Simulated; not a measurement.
How long does r²SCAN take for TaAl?

The system is a crystal of composition TaAl. A run at the r²SCAN level (2 atoms, 18×18×10 k mesh) finished in 13 s, on 1 thread of an Intel Xeon Platinum 8488C (Sapphire Rapids). Every run below took under a minute.

Starting cell: 6 atoms, space group P-6m2, edges of 2.740, 2.740 and 15.226 Å, angles of 90°, 90° and 120°, 16.50 Å³ per atom. Relaxation of cell and atoms, computed with an electronic-structure code. Settings: plane waves to 420 eV with PAW; a 7×7×1 k mesh; no spin polarisation. PBE took 12 s on 1 thread of an Intel Xeon Platinum 8488C (Sapphire Rapids). Result: relaxed volume 17.49 Å³/atom, no gap.

Another cell: 2 atoms, space group P-6m2, edges of 2.934, 2.934 and 4.634 Å, angles of 90°, 90° and 120°, 17.27 Å³ per atom. Single point with forces and stress, run with an electronic-structure code. Settings: plane waves to 500 eV with PAW; an 18×18×10 k mesh; no spin polarisation. r²SCAN took 13 s on 1 thread of an Intel Xeon Platinum 8488C (Sapphire Rapids). Result: no gap, pressure −2.3 GPa.

The r²SCAN run was launched with:
    dft run input.yaml --threads 1 --pin off --max-ram 2560MiB --backend cpu --events-out ev --progress --plain --runs-dir out

Each time is the wall time of a single run on a shared host, where other jobs can slow it. The times of the program are those of a development build of December 2026. The results hold for the settings shown, and need not be converged.
